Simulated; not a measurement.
# Si2 at 12 levels of theory: results, times and hardware

Si2 has 2 atoms, and is taken here with a charge of −1 and with spin multiplicity 6, which need not be its ground state. A run at the CCSDT(Q)/aug-cc-pVTZ level (100 basis functions) took 9.0 s, on one NVIDIA H100 GPU and 2 threads of an AMD EPYC 7R13 (Zen 3). Every run below took under ten seconds.

Neighbour distances: Si–Si 2.40 Å. Single points, computed with an electronic-structure code. Settings: unrestricted.

| Method | Basis | Energy (hartree) | Correlation energy (hartree) | Wall time | Hardware | Notes |
| --- | --- | --- | --- | --- | --- | --- |
| PBE | aug-cc-pVTZ (100 functions) | −578.56902 | – | 1.7 s | 1 × NVIDIA H100 + 2 threads, AMD EPYC 7R13 (Zen 3) |  |
| revPBE | aug-cc-pVTZ (100 functions) | −578.74837 | – | 2.0 s | 1 × NVIDIA H100 + 2 threads, AMD EPYC 7R13 (Zen 3) |  |
| r²SCAN | aug-cc-pVTZ (100 functions) | −578.80925 | – | 1.8 s | 1 × NVIDIA H100 + 2 threads, AMD EPYC 7R13 (Zen 3) | also forces |
| HF | aug-cc-pVTZ (100 functions) | −577.77588 | – | 3.5 s | 1 thread, AMD EPYC 7R13 (Zen 3) |  |
| B3LYP | aug-cc-pVTZ (100 functions) | −578.89041 | – | 1.8 s | 1 × NVIDIA H100 + 2 threads, AMD EPYC 7R13 (Zen 3) |  |
| HSE06 | aug-cc-pVDZ (54 functions) | −578.59415 | – | 1.7 s | 1 thread, Arm Neoverse V2 |  |
| ωB97M-V | aug-cc-pVTZ (100 functions) | −578.81187 | – | 2.4 s | 1 × NVIDIA H100 + 2 threads, AMD EPYC 7R13 (Zen 3) | also forces |
| B2PLYP | aug-cc-pVTZ (100 functions) | −578.61368 | – | 1.6 s | 1 × NVIDIA H100 + 2 threads, AMD EPYC 7R13 (Zen 3) | 10 frozen orbitals |
| RPA@PBE | aug-cc-pVTZ (100 functions) | −578.08416 | −0.32375 | 2.9 s | 1 × NVIDIA H100 + 2 threads, AMD EPYC 7R13 (Zen 3) | 10 frozen orbitals |
| CCSD(T) | aug-cc-pVTZ (100 functions) | −577.97020 | −0.19431 | 4.5 s | 1 × NVIDIA H100 + 2 threads, AMD EPYC 7R13 (Zen 3) | 10 frozen orbitals; also forces |
| CCSDT | 6-31++G** (46 functions) | −577.86440 | −0.13772 | 7.0 s | 1 thread, Arm Neoverse V2 | 10 frozen orbitals |
| CCSDT(Q) | aug-cc-pVTZ (100 functions) | −577.97264 | −0.19675 | 9.0 s | 1 × NVIDIA H100 + 2 threads, AMD EPYC 7R13 (Zen 3) | 10 frozen orbitals |

No ratio to PBE/aug-cc-pVTZ is drawn for the higher levels, because of different hardware or settings or searches for a lower state. The highest filled level lies above zero in at least one run, where the extra charge is then held only by the finite basis. CCSDT(Q)/aug-cc-pVTZ lies 2.44 millihartree below CCSD(T)/aug-cc-pVTZ.

The CCSDT(Q)/aug-cc-pVTZ run was launched with `dft run in.yaml --threads 2 --pin off --events-out ev --progress --plain --max-ram 16896MiB --backend cuda --devices 0, --max-vram 18GiB`.

Times are wall-clock times, each measured once on a shared host, where other jobs can slow it. Other jobs may have used the GPU too. The program was a development build of December 2026, and later builds may differ in speed. Unless noted, its times include a search for a lower state from other starts. The results hold for the settings shown, and need not be converged.
